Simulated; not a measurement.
# How long does CCSD(T) take for B2Sb3?

B2Sb3 has 5 atoms, and is taken here with a charge of −1 and with spin multiplicity 5, which need not be its ground state. A run at the CCSD(T)/def2-SVPD level (136 basis functions) finished in 58 s, on 4 threads of an Arm Neoverse V2, building on an earlier run.

Neighbour distances: Sb–Sb 2.75 Å, B–Sb 2.29 to 2.43 Å, B–B 1.72 Å. Single points, run with an electronic-structure code. Settings: unrestricted; no search from other starts. Each one ran with 4 threads of an Arm Neoverse V2.

| Method | Basis | Energy (hartree) | Correlation energy (hartree) | Wall time | Notes |
| --- | --- | --- | --- | --- | --- |
| PBE-D4 | def2-TZVPD (242 functions) | −770.39340 | – | 6.0 s | core potential; started from an earlier run |
| r²SCAN-D4 | def2-TZVPD (242 functions) | −770.72428 | – | 17 s | core potential; started from an earlier run |
| HF | STO-3G (91 functions) | −18802.63461 | – | 2.4 s |  |
| HSE06-D4 | def2-TZVPD (242 functions) | −770.41742 | – | 14 s | core potential; started from an earlier run |
| PBE0-D4 | def2-TZVPD (242 functions) | −770.42478 | – | 14 s | core potential; started from an earlier run |
| r²SCANh-D4 | def2-TZVPD (242 functions) | −770.68501 | – | 22 s | core potential; started from an earlier run |
| MP2 | def2-TZVPD (242 functions) | −768.33863 | −1.22158 | 13 s | 14 frozen orbitals; core potential; started from an earlier run |
| CCSD(T) | def2-SVPD (136 functions) | −767.61017 | −0.57028 | 58 s | 14 frozen orbitals; core potential; started from an earlier run |

No ratio to PBE-D4/def2-TZVPD is drawn for the higher levels, because of different settings or a start from an earlier run. The highest filled level lies above zero in at least one run, where the extra charge is then held only by the finite basis.

The CCSD(T)/def2-SVPD run was launched with `dft run in.yaml --threads 4 --pin off --events-out ev --progress --plain --max-ram 4787MiB`.

Each time is the wall time of a single run on a shared host, where other jobs can slow it. The times of the program are those of a development build of December 2026. The results hold for the settings shown, and need not be converged.
